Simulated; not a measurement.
What PBE and r²SCAN cost for Nb2GaC

The system is a crystal of composition Nb2GaC. A relaxation of cell and atoms at the r²SCAN level (8 atoms, 15×15×4 k mesh) took 5.0 min, on 1 thread of an Arm Neoverse V1.

Starting cell: 8 atoms, space group P6_3/mmc, edges of 3.150, 3.150 and 13.597 Å, angles of 90°, 90° and 120°, 14.60 Å³ per atom. Relaxations of cell and atoms, computed with an electronic-structure code. Settings: a 15×15×4 k mesh; no spin polarisation.

Method  Basis        Relaxed volume (Å³/atom)  Gap (eV)  Wall time  Hardware
PBE     PAW, 420 eV  14.62                     none      1.9 min    1 thread, Intel Xeon Platinum 8488C (Sapphire Rapids)
r²SCAN  PAW, 500 eV  14.45                     none      5.0 min    1 thread, Arm Neoverse V1

No ratio is drawn from the two times, since the runs differ in hardware and settings.

The r²SCAN run was launched with:
    dft run input.yaml --threads 1 --pin off --max-ram 2560MiB --backend cpu --events-out ev --progress --plain --runs-dir out

Times are wall-clock times, each measured once on a shared host, where other jobs can slow it. The program was a development build of December 2026, and later builds may differ in speed. The results hold for the settings shown, and need not be converged.
